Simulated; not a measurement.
# What PBEsol and HSE06 cost for CrSi47C48

The system is a supercell of composition CrSi47C48 with a charge of +2 per cell. A run at the HSE06 level (96 atoms, 1×1×1 shifted k mesh) finished in 17 s, on one NVIDIA GB200 GPU and 8 threads of an Arm Neoverse V2. Every run below took under a minute.

Cell: 96 atoms, edges of 9.234, 10.663 and 10.076 Å, angles of 90°, 10.33 Å³ per atom. Single point with forces, populations and analysis of states, run with an electronic-structure code. Settings: plane waves to 420 eV with PAW; a 1×1×1 shifted k mesh; no spin polarisation; symmetry off. HSE06 took 17 s on one NVIDIA GB200 GPU and 8 threads of an Arm Neoverse V2. Result: largest force 0.313 eV/Å.

At one k point in this cell, the results of HSE06 may be off.

Starting cell: 96 atoms, edges of 9.234, 10.663 and 10.076 Å, angles of 90°, 10.33 Å³ per atom. Its atoms' positions may differ from those above. Relaxation of the atoms, run with an electronic-structure code. Further output: populations. Settings: plane waves to 420 eV with PAW; a 1×1×1 shifted k mesh; no spin polarisation; symmetry off. PBEsol took 4.2 s on one NVIDIA GB200 GPU and 8 threads of an Arm Neoverse V2. Result: gap 0.59 eV.

The HSE06 run was launched with `dft run in.yaml --threads 8 --pin off --max-ram 118750MiB --runs-dir r --events-out ev --progress --plain --backend cuda --devices 0, --max-vram 170GiB`.

Times are wall-clock times, each measured once on a shared host, where other jobs can slow it. Other jobs may have used the GPU too. The times of the program are those of a development build of December 2026. Gaps lie between the cell's highest filled and lowest empty level on the k mesh. Results belong to these settings; their convergence is not shown here.
